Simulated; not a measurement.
# The cost of calculations on TaAs2

The system is a crystal of composition TaAs2. A run at the r²SCAN level (3 atoms, 12×12×6 k mesh) finished in 10 s, on 2 threads of an Arm Neoverse V2. Every run below took under a minute.

Cell: 3 atoms, space group P-3m1, edges of 3.331, 3.331 and 5.996 Å, angles of 90°, 90° and 120°, 19.20 Å³ per atom. Single points with forces, stress and populations, run with an electronic-structure code. Settings: a 12×12×6 k mesh; no spin polarisation. Each run used 2 threads of an Arm Neoverse V2.
- LDA (plane waves to 420 eV with PAW): 3.9 s; no gap, pressure −7.5 GPa, largest force 0.368 eV/Å
- PBEsol (plane waves to 420 eV with PAW): 3.7 s; no gap, pressure −4.9 GPa, largest force 0.144 eV/Å
- r²SCAN (plane waves to 500 eV with PAW; also fields on a grid): 10 s; no gap, pressure −1.6 GPa, largest force 0.396 eV/Å

No ratio to LDA is drawn for r²SCAN, since the runs differ in settings.

The r²SCAN run was launched with `dft run input.yaml --threads 2 --pin off --max-ram 2662MiB --backend cpu --events-out ev --progress --plain --runs-dir out`.

Times are wall-clock times, each measured once on a shared host, where other jobs can slow it. The program was a development build of December 2026, and later builds may differ in speed. Results belong to these settings; their convergence is not shown here.
